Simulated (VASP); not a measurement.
# How long does r²SCAN take for EuO2?

The system is a periodic cell of composition EuO2. A run at the r²SCAN+U level (3 atoms, 10×10×10 k mesh) needed 67 min in VASP, with 1 MPI rank on an Intel Xeon Platinum 8259CL (Cascade Lake).

Cell: 3 atoms, edges of 3.867 Å, angles of 120.1°, 120.1° and 89.8°, 13.61 Å³ per atom. Single points with forces, stress and populations, computed with VASP 6.6.1. Settings: a 10×10×10 k mesh; spin-polarised.

| Method | Basis | Gap (eV) | Pressure (GPa) | Net moment (μB) | Wall time | Hardware | Notes |
| --- | --- | --- | --- | --- | --- | --- | --- |
| PBE | PAW (Eu, O), 600 eV | none | −0.3 | 5.00 | 16 min | 1 MPI rank, AMD EPYC 7R13 (Zen 3) |  |
| r²SCAN+U | PAW (Eu, O), 800 eV | none | 3.8 | 5.00 | 67 min | 1 MPI rank, Intel Xeon Platinum 8259CL (Cascade Lake) | U = 5 eV on Eu |

No ratio is drawn from the two times, since the runs differ in hardware and settings. The time of r²SCAN+U includes a first step with PBE, which took 49 min.

The starting cell is the same as above. Relaxation of cell and atoms, run with VASP 6.6.1. Further output: populations. Settings: plane waves to 600 eV with PAW (Eu, O); a 7×7×7 k mesh; spin-polarised. r²SCAN+rVV10 took 16 min with 1 MPI rank on an Intel Xeon 6975P-C (Granite Rapids). Result: relaxed volume 13.21 Å³/atom, no gap, net moment 5.00 μB.

Each step of the r²SCAN+U run was launched with `mpirun -np 1 vasp_std > vasp.out`.

Each time is the wall time of a single run on a shared host, where other jobs can slow it. The results hold for the settings shown, and need not be converged.
